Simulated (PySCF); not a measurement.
# C3H3BN2O2 at 2 levels of theory: results, times and hardware

C3H3BN2O2 (SMILES N#CC(C#N)B(O)O) has 11 atoms, and is taken here as neutral and with spin multiplicity 1. A TDDFT calculation at the B3LYP/def2-SVPD level (190 basis functions) finished in 46 s in PySCF, on 1 thread of an Intel Xeon at 2.5 GHz. Every run below took under a minute.

Neighbour distances include: C–N 1.20 to 1.28 Å, B–O 1.28 to 1.41 Å, C–C 1.43 to 1.48 Å, B–C 1.67 Å. TDDFT calculation with polarisability, computed with PySCF 2.14.0 (with in-house routines). Settings: def2-SVPD (190 functions); density fitting. B3LYP (5 singlets and 2 triplets) took 46 s on 1 thread of an Intel Xeon at 2.5 GHz. Result: lowest singlet excitation 5.32 eV, HOMO–LUMO gap 6.66 eV.

The geometry is the same as above. NMR calculation with field gradients, run with PySCF 2.14.0 (with in-house routines). Settings: pcSseg-1 (151 functions); density fitting. PBE0 took 38 s on 1 thread of an Intel Xeon at 2.5 GHz. Result: mean C shielding 84.5 ppm, mean H shielding 25.42 ppm, HOMO–LUMO gap 7.29 eV.

Each time is the wall time of a single run on a host shared with other jobs, which makes it rough. The results hold for the settings shown, and need not be converged.
